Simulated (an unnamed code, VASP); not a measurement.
What r²SCAN cost for CsAmTe2

The system is a crystal of composition CsAmTe2. A relaxation at fixed volume at the r²SCAN+U level (4 atoms, 6×6×6 k mesh) needed 2.8 min in the unnamed code, on 4 threads of an Arm Neoverse N1, building on an earlier run.

Starting cell: 4 atoms, space group R-3m, edges of 9.254 Å, angles of 29.4°, 42.30 Å³ per atom. Relaxation at fixed volume, run with the unnamed code. Further output: populations. Settings: plane waves to 500 eV with PAW; a 6×6×6 k mesh; spin-polarised; started from an earlier run. r²SCAN+U (U = 1.1 eV on Am) took 2.8 min on 4 threads of an Arm Neoverse N1. Result: no gap, net moment 6.00 μB.

Another cell: 4 atoms, space group R-3m, edges of 9.025 Å, angles of 28.6°, 37.32 Å³ per atom. Single point with forces, stress, populations and fields on a grid, run with VASP 6.6.1. Settings: plane waves to 500 eV with PAW (Am, Cs_sv, Te); an 8×8×8 k mesh; spin-polarised; LDA. Result: no gap, pressure −0.1 GPa, largest force 0.031 eV/Å, net moment 6.00 μB.

The r²SCAN+U run was launched with:
    dft run input.yaml --threads 4 --pin off --max-ram 6144MiB --backend cpu --events-out ev --progress --plain --runs-dir out

Each time is the wall time of a single run on a host shared with other jobs, which makes it rough. The unnamed code was a development build of December 2026, and later builds may differ in speed. With spin, its times can include a search for a lower state. Some runs may not have reached the lowest state. The results hold for the settings shown, and need not be converged.
